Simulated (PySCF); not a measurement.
# Timings for C6H6O: CAM-B3LYP and PBE0

C6H6O (SMILES C1=CC=COC=C1) has 13 atoms, and is taken here as neutral and with spin multiplicity 1. An NMR calculation at the PBE0/pcSseg-1 level (149 basis functions) took 13 s in PySCF, on 1 thread of an Intel Xeon at 2.8 GHz. Every run below took under a minute.

Neighbour distances: C–O 1.38 Å, C–C 1.33 to 1.45 Å, C–H 1.08 to 1.09 Å. TDDFT calculation with polarisability, run with PySCF 2.14.0 (with in-house routines). Settings: def2-SVPD (191 functions); density fitting. CAM-B3LYP (4 singlets; Tamm–Dancoff) took 17 s on 1 thread of an Intel Xeon at 2.8 GHz. Result: lowest singlet excitation 4.08 eV, HOMO–LUMO gap 7.25 eV.

The geometry is the same as above. NMR calculation, computed with PySCF 2.14.0 (with in-house routines). Settings: pcSseg-1 (149 functions); density fitting. PBE0 took 13 s on 1 thread of an Intel Xeon at 2.8 GHz. Result: mean C shielding 49.4 ppm, mean H shielding 25.81 ppm, HOMO–LUMO gap 4.91 eV.

Times are wall-clock times, each measured once on a shared host, where other jobs can slow it. The results hold for the settings shown, and need not be converged.
